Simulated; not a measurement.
# Timings for CH5AlB: PBE, CCSD(T) and more

CH5AlB has 8 atoms, and is taken here as neutral and with spin multiplicity 2. A run at the CCSD(T)/def2-TZVPP level (174 basis functions) finished in 86 s, on 2 threads of an Intel Xeon Platinum 8175M (Skylake). Every run below took under five minutes.

Neighbour distances include: Al–C 1.84 Å, Al–B 2.03 Å, B–C 1.61 Å, Al–H 1.57 to 1.89 Å. Single points, run with an electronic-structure code. Settings: def2-TZVPP (174 functions); unrestricted. Each one ran with 2 threads of an Intel Xeon Platinum 8175M (Skylake).

| Method | Energy (hartree) | Correlation energy (hartree) | Wall time | Notes |
| --- | --- | --- | --- | --- |
| PBE-D4 | −308.07699 | – | 4.1 s |  |
| r²SCAN-D4 | −308.24953 | – | 9.0 s |  |
| B3LYP-D4 | −308.35442 | – | 7.0 s |  |
| PBE0-D4 | −308.11602 | – | 7.0 s |  |
| ωB97M-V | −308.24971 | – | 16 s |  |
| CCSD(T) | −307.71086 | −0.40460 | 86 s | 7 frozen orbitals |

No ratio to PBE-D4 is drawn for the higher levels, because of different settings or searches for a lower state.

The CCSD(T) run was launched with `dft run in.yaml --threads 2 --pin off --events-out ev --progress --plain --max-ram 4352MiB`.

Times are wall-clock times, each measured once on a host shared with other jobs, which makes it rough. The times of the program are those of a development build of December 2026. Unless noted, its times include a search for a lower state from other starts. The results hold for the settings shown, and need not be converged.
